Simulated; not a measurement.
# How long does CCSD(T) take for C2H6SiTe?

C2H6SiTe (SMILES C=C([SiH3])[TeH]) has 10 atoms, and is taken here as neutral and with spin multiplicity 1. A run at the CCSD(T)/def2-TZVPP level (238 basis functions) took 2.3 min, on 4 threads of an Arm Neoverse V2.

Neighbour distances include: C–Te 2.11 Å, Si–C 1.86 Å, C–C 1.33 Å, Te–H 1.66 Å. Single points, computed with an electronic-structure code. Settings: core potential. Each run used 4 threads of an Arm Neoverse V2.

| Method | Basis | Energy (hartree) | Correlation energy (hartree) | HOMO–LUMO gap (eV) | Dipole (D) | Wall time | Notes |
| --- | --- | --- | --- | --- | --- | --- | --- |
| LDA | def2-TZVPP (238 functions) | −635.02238 | – | 3.41 | – | 1.1 s |  |
| BLYP-D4 | def2-TZVPP (238 functions) | −637.25845 | – | 3.41 | – | 1.9 s |  |
| B97M-V | def2-TZVPP (238 functions) | −637.25547 | – | 3.81 | – | 8.5 s |  |
| r²SCAN-D4 | def2-TZVPP (238 functions) | −637.36530 | – | 3.83 | 0.57 | 4.5 s | also forces |
| BHLYP-D4 | def2-TZVPP (238 functions) | −637.23949 | – | 7.01 | – | 3.7 s |  |
| HSE06-D4 | def2-TZVPP (238 functions) | −637.11647 | – | 4.52 | – | 3.0 s |  |
| PBE0-D4 | def2-TZVPP (238 functions) | −637.13033 | – | 5.28 | – | 2.7 s |  |
| PBE-QIDH | def2-TZVPP (238 functions) | −636.86209 | – | – | – | 5.0 s | 11 frozen orbitals |
| MP2 | def2-QZVPP (446 functions) | −636.29018 | −1.11151 | – | – | 16 s | 11 frozen orbitals |
| RPA@PBE | def2-TZVPP (238 functions) | −636.51431 | −1.40320 | – | – | 6.5 s | 11 frozen orbitals |
| CCSD(T) | def2-TZVPP (238 functions) | −636.13518 | −0.97116 | – | – | 2.3 min | 11 frozen orbitals |

At the same numerical settings on the same kind of machine, PBE-QIDH/def2-TZVPP took about 4.4 times as long as LDA/def2-TZVPP, RPA@PBE/def2-TZVPP about 5.7 times and CCSD(T)/def2-TZVPP about 120 times. No ratio to LDA/def2-TZVPP is drawn for r²SCAN-D4/def2-TZVPP or MP2/def2-QZVPP, since the runs differ in settings.

The CCSD(T)/def2-TZVPP run was launched with `dft run in.yaml --threads 4 --pin off --events-out ev --progress --plain --max-ram 10444MiB`.

Each time is the wall time of a single run on a host shared with other jobs, which makes it rough. The times of the program are those of a development build of December 2026. Unless noted, its times include a search for a lower state from other starts. Results belong to these settings; their convergence is not shown here.
